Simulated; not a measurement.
# Timings for BPH: PBE, CCSD(T) and more

BPH has 3 atoms, and is taken here with a charge of +1 and with spin multiplicity 1. A run at the CCSD(T)/def2-QZVPP level (157 basis functions) finished in 26 s, on 1 thread of an Intel Xeon Platinum 8488C (Sapphire Rapids). Every run below took under a minute.

Neighbour distances: B–P 1.70 Å, P–H 1.53 Å. Single points, computed with an electronic-structure code.

| Method | Basis | Energy (hartree) | Correlation energy (hartree) | Wall time | Hardware | Notes |
| --- | --- | --- | --- | --- | --- | --- |
| BLYP | def2-QZVPP (157 functions) | −366.33649 | – | 17 s | 1 thread, Intel Xeon Platinum 8488C (Sapphire Rapids) | unrestricted |
| PBE | def2-QZVPP (157 functions) | −366.13994 | – | 16 s | 1 thread, Intel Xeon Platinum 8488C (Sapphire Rapids) | unrestricted |
| B97M-V | def2-QZVPP (157 functions) | −366.25925 | – | 59 s | 1 thread, Intel Xeon Platinum 8488C (Sapphire Rapids) | unrestricted |
| r²SCAN | def2-QZVPP (157 functions) | −366.29522 | – | 30 s | 1 thread, Intel Xeon Platinum 8488C (Sapphire Rapids) | unrestricted |
| HF | def2-QZVPP (157 functions) | −365.59428 | – | 9.0 s | 1 thread, Intel Xeon Platinum 8488C (Sapphire Rapids) | unrestricted |
| B3LYP | def2-QZVPP (157 functions) | −366.35755 | – | 20 s | 1 thread, Intel Xeon Platinum 8488C (Sapphire Rapids) | unrestricted |
| PBE0 | def2-QZVPP (157 functions) | −366.16838 | – | 19 s | 1 thread, Intel Xeon Platinum 8488C (Sapphire Rapids) | unrestricted |
| ωB97M-V | def2-QZVPP (157 functions) | −366.29685 | – | 39 s | 1 thread, Intel Xeon Platinum 8488C (Sapphire Rapids) | unrestricted |
| B2PLYP | def2-QZVPP (157 functions) | −366.18762 | – | 21 s | 1 thread, Intel Xeon Platinum 8488C (Sapphire Rapids) | 6 frozen orbitals; unrestricted |
| RPA@PBE | 6-31G (24 functions) | −365.64526 | −0.22191 | 3.5 s | 1 thread, Arm Neoverse V2 | 6 frozen orbitals; unrestricted |
| MRCISD+Q(8,6) | def2-SVP (37 functions) | −365.60862 | – | 1.6 s | 1 thread, Arm Neoverse V2 | frozen core |
| CCSD(T) | def2-QZVPP (157 functions) | −365.81482 | −0.28165 | 26 s | 1 thread, Intel Xeon Platinum 8488C (Sapphire Rapids) | 6 frozen orbitals |
| CCSDT | 6-31G (24 functions) | −365.58776 | −0.16654 | 0.96 s | 1 thread, Arm Neoverse V2 | 6 frozen orbitals |
| CCSDT(Q) | 6-31G (24 functions) | −365.58846 | −0.16724 | 1.0 s | 1 thread, Arm Neoverse V2 | 6 frozen orbitals |
| CCSDTQ | 6-31G (24 functions) | −365.58821 | −0.16699 | 5.5 s | 1 thread, Arm Neoverse V2 | 6 frozen orbitals |
| full CI | 6-31G (24 functions) | −365.58820 | – | 21 s | 1 thread, Arm Neoverse V2 | 6 frozen orbitals |

At the same numerical settings on the same kind of machine, full CI/6-31G took about 21 times as long as CCSDT(Q)/6-31G. ⟨S²⟩ of the unrestricted determinant reaches 1.04, against 0.00 for a pure spin state. The T1 diagnostic reaches 0.053, so coupled cluster is less dependable here than usual.

The CCSD(T)/def2-QZVPP run was launched with `dft run in.yaml --threads 1 --pin off --events-out ev --progress --plain --max-ram 2393MiB`.

Times are wall-clock times, each measured once on a host shared with other jobs, which makes it rough. The times of the program are those of a development build of December 2026. Unless noted, its times include a search for a lower state from other starts. The results hold for the settings shown, and need not be converged.
